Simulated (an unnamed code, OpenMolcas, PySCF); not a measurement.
# The cost of calculations on C2Si

C2Si has 3 atoms, and is taken here with a charge of +1 and with spin multiplicity 2.

Neighbour distances: Si–C 1.78 Å, C–C 1.26 Å. Single points, computed with the unnamed code. Settings: STO-3G (19 functions); unrestricted. Each run used 1 thread of an Arm Neoverse V2.

| Method | Energy (hartree) | Correlation energy (hartree) | Wall time | Notes |
| --- | --- | --- | --- | --- |
| PBE | −360.68390 | – | 1.3 s |  |
| SVWN5 | −359.04196 | – | 0.91 s |  |
| r²SCAN | −360.87790 | – | 3.9 s |  |
| HF | −360.03277 | – | 0.34 s |  |
| B3LYP | −360.93487 | – | 1.5 s |  |
| PBE0 | −360.72881 | – | 1.3 s |  |
| ωB97M-V | −360.96667 | – | 17 s |  |
| B2PLYP | −360.71251 | – | 2.4 s | 7 frozen orbitals |
| MP2 | −360.13860 | −0.10584 | 0.59 s | 7 frozen orbitals |
| RPA@PBE | −360.27055 | −0.29206 | 1.8 s | 7 frozen orbitals |
| CCSD(T) | −360.20345 | −0.17068 | 0.81 s | 7 frozen orbitals |
| CCSDT | −360.20533 | −0.17256 | 1.7 s | 7 frozen orbitals |
| CCSDT(Q) | −360.20711 | −0.17434 | 2.9 s | 7 frozen orbitals |
| CCSDTQ | −360.20757 | −0.17481 | 50 s | 7 frozen orbitals |
| full CI | −360.20775 | – | 5.7 s | 7 frozen orbitals |

No ratio to PBE is drawn for the higher levels, because of different settings or searches for a lower state. ⟨S²⟩ of the unrestricted determinant reaches 1.53, against 0.75 for a pure spin state. CCSDTQ lies 4.12 millihartree below CCSD(T). The T1 diagnostic reaches 0.089, so coupled cluster is less dependable here than usual.

The geometry is the same as above. Single points, run with PySCF 2.14.0. Settings: def2-TZVP (99 functions); unrestricted. Each run used 1 thread of an Arm Neoverse V1.

| Method | Energy (hartree) | Correlation energy (hartree) | Notes |
| --- | --- | --- | --- |
| PBE | −364.95795 | – |  |
| r²SCAN | −365.12377 | – |  |
| PBE0 | −364.97619 | – |  |
| B2PLYP | −365.01842 | – | 7 frozen orbitals |
| CCSD(T) | −364.58547 | −0.34754 | 7 frozen orbitals |

⟨S²⟩ of the unrestricted determinant reaches 1.49, against 0.75 for a pure spin state. The T1 diagnostic reaches 0.082, so coupled cluster is less dependable here than usual.

The geometry is the same as above. Single points, computed with OpenMolcas 26.06. Settings: STO-3G (19 functions). Each run used 1 thread of an Arm Neoverse V1.

| Method | Energy (hartree) | Notes |
| --- | --- | --- |
| PBE | −360.68390 | unrestricted |
| r²SCAN | −360.87794 | unrestricted |
| HF | −360.03277 | unrestricted |
| PBE0 | −360.72881 | unrestricted |
| CCSD(T) | −360.20437 | 7 frozen orbitals; restricted open-shell |

⟨S²⟩ of the unrestricted determinant reaches 1.53, against 0.75 for a pure spin state.

The CCSD(T)/def2-TZVP run was launched with `OMP_NUM_THREADS=1 python run.py`.

Times are wall-clock times, each measured once on a shared host, where other jobs can slow it. The times of the unnamed code are those of a development build of December 2026. Unless noted, its times include a search for a lower state from other starts. The results hold for the settings shown, and need not be converged.
